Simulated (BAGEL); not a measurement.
# Timings for C2H5OSi: HF, B3LYP and more

C2H5OSi has 9 atoms, and is taken here with a charge of +1 and with spin multiplicity 1. A run at the B3LYP/def2-SVP level (85 basis functions) took 8.7 s in BAGEL, on 1 thread of an Arm Neoverse V1. Every run below took under ten seconds.

Neighbour distances include: Si–C 1.85 Å, C–O 1.23 Å, C–C 1.51 Å, Si–H 1.45 Å. Single points, run with BAGEL 1.2.2. Settings: def2-SVP (85 functions); density fitting with qzvpp-jkfit. Each run used 1 thread of an Arm Neoverse V1.

| Method | Energy (hartree) | HOMO–LUMO gap (eV) | Wall time |
| --- | --- | --- | --- |
| HF | −441.89146 | 10.17 | 1.3 s |
| B3LYP | −443.38458 | 2.40 | 8.7 s |
| PBE0 | −443.06140 | 2.87 | 7.8 s |

No ratio to HF is drawn for B3LYP or PBE0, because of a very short run.

The B3LYP run was launched with `BAGEL_NUM_THREADS=1 BAGEL job.json > job.out`.

Times are wall-clock times, each measured once on a shared host, where other jobs can slow it. Results belong to these settings; their convergence is not shown here.
